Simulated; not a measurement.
The cost of calculations on Al6H8

Al6H8 has 14 atoms, and is taken here with a charge of +1 and with spin multiplicity 2. A run at the CCSD(T)/def2-SVP level (148 basis functions) finished in 32 s, on 4 threads of an Arm Neoverse V2, building on an earlier run. Every run below took under a minute.

Neighbour distances: Al–Al 2.58 to 2.76 Å, Al–H 1.59 to 1.89 Å. Single points, run with an electronic-structure code. Settings: unrestricted; no search from other starts. Hardware for each run: 4 threads of an Arm Neoverse V2.

Method     Basis                      Energy (hartree)  Correlation energy (hartree)  Wall time  Notes
PBE-D4     def2-TZVP (270 functions)  −1458.32068       –                             8.5 s      started from an earlier run; also forces
r²SCAN-D4  def2-TZVP (270 functions)  −1458.96160       –                             20 s       started from an earlier run
HF         STO-3G (62 functions)      −1438.43830       –                             0.45 s
B3LYP-D4   def2-TZVP (270 functions)  −1459.28844       –                             17 s       started from an earlier run
PBE0-D4    def2-TZVP (270 functions)  −1458.45413       –                             19 s       started from an earlier run
ωB97M-V    def2-TZVP (270 functions)  −1458.99750       –                             37 s       started from an earlier run
MP2        def2-TZVP (270 functions)  −1456.34311       −0.43718                      12 s       30 frozen orbitals; started from an earlier run
CCSD(T)    def2-SVP (148 functions)   −1455.88614       −0.49085                      32 s       30 frozen orbitals; started from an earlier run

No ratio to PBE-D4/def2-TZVP is drawn for the higher levels, since the runs differ in settings.

The CCSD(T)/def2-SVP run was launched with:
    dft run in.yaml --threads 4 --pin off --events-out ev --progress --plain --max-ram 4787MiB

Each time is the wall time of a single run on a host shared with other jobs, which makes it rough. The program was a development build of December 2026, and later builds may differ in speed. Results belong to these settings; their convergence is not shown here.
